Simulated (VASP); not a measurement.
# Ta: elastic constants with PBEsol

Ta:

```
Ta
1.0
     2.90037    0.00000    0.00000
    -1.45019    2.51180    0.00000
     0.00000    0.00000    5.16627
Ta
2
Cartesian
  0.0000 1.6745 1.2916
  1.4502 0.8373 3.8747
```

This isn't the form of Ta at room conditions, which is bcc.

- Program: VASP 6.6.1
- Task: elastic constants
- Functional: PBEsol
- Potentials or basis: VASP PAW PBE potentials, release 64 (Ta_pv)
- Cutoff: 600 eV
- k mesh: 8 × 8 × 4
- Occupations: fermi-dirac, width 0.05 eV
- Spin: no spin polarisation
- Dipole correction: no
- Ions in elastic constants: relaxed
- Further INCAR settings: ALGO = Normal; EDIFF = 1e-08; NBANDS = 18; IBRION = 6; POTIM = 0.015; NSW = 1; ISIF = 3

| Quantity | Value |
| --- | --- |
| Voigt bulk modulus | 180 GPa |
| Highest phonon frequency at Γ | 180 cm⁻¹ |
| Most unstable mode | 64i cm⁻¹ |

Phonon frequencies in cm⁻¹ (negative: imaginary):
```
              q point        frequencies
(0.000, 0.000, 0.000)  -64 -64 0 0 0 180
```

Elastic tensor in Voigt notation (GPa, in the Cartesian axes of the cell as first typed):
```
277 192 105   0   0   0
192 277 105   0   0   0
105 105 259   0   0   0
  0   0   0 -41   0   0
  0   0   0   0 -41   0
  0   0   0   0   0  43
```

Clamped-ion elastic tensor (GPa):
```
277 192 105   0   0   0
192 277 105   0   0   0
105 105 259   0   0   0
  0   0   0 -41   0   0
  0   0   0   0 -41   0
  0   0   0   0   0  43
```

Run time: 9.4 min on 1 thread of Intel Xeon 6975P-C, on a shared host, peak memory 0.27 GiB.

On the elastic constants: the cell is under a tension of 7.0 GPa (a pressure of −7.0 GPa), the mean of the first three numbers on the first "in kB" line of OUTCAR. With IBRION = 6, VASP's tables follow a convention in which the nine constants of the upper-left block (C11, C12, …, C33) lack the cell's pressure, while stability, moduli and sound speeds follow from the slopes of stress against strain, which include it. So 7.0 GPa was taken from those nine, and the others, such as C44, are unchanged. That makes C11 277 GPa in place of 284, and the Voigt bulk modulus 180 GPa in place of 187.

Caveat: the cell is under stress, which shifts elastic constants; some modes are imaginary; the elastic tensor has a negative eigenvalue, so either the cell is unstable as it stands or the mesh is too thin; the PAW data sets were made with another functional, which shifts forces and pressure a little. Spin-orbit coupling is left out, which matters for the levels of Ta.
